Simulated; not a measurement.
# How long does r²SCAN take for GdTaO4?

The system is a crystal of composition GdTaO4. A run at the r²SCAN level (6 atoms, 6×6×8 k mesh) took 78 s, on 1 thread of an Intel Xeon at 2.7 GHz. Every run below took under five minutes.

Starting cell: 6 atoms, space group Cmmm, edges of 5.114, 5.114 and 3.183 Å, angles of 90°, 90° and 91.3°, 13.87 Å³ per atom. Relaxation of cell and atoms, computed with an electronic-structure code. Further output: populations. Settings: plane waves to 420 eV with PAW; a 3×3×4 k mesh; spin-polarised. PBE took 38 s on 1 thread of an Intel Xeon at 2.7 GHz. Result: relaxed volume 13.91 Å³/atom, gap 2.75 eV, net moment 7.00 μB.

Another cell: 6 atoms, space group Cmmm, edges of 5.066, 5.066 and 3.255 Å, angles of 90°, 90° and 91.8°, 13.91 Å³ per atom. Single point with forces, stress and populations, computed with an electronic-structure code. Settings: plane waves to 500 eV with PAW; a 6×6×8 k mesh; spin-polarised. r²SCAN took 78 s on 1 thread of an Intel Xeon at 2.7 GHz. Result: gap 3.02 eV, pressure −4.0 GPa, largest force 0.284 eV/Å, net moment 7.00 μB.

The r²SCAN run was launched with `dft run input.yaml --threads 1 --pin off --max-ram 2560MiB --backend cpu --events-out ev --progress --plain --runs-dir out`.

Each time is the wall time of a single run on a shared host, where other jobs can slow it. The program was a development build of December 2026, and later builds may differ in speed. With spin, its times can include a search for a lower state. Gaps are read on the k mesh, which can miss the band edges. Some runs may not have reached the lowest state. Results belong to these settings; their convergence is not shown here.
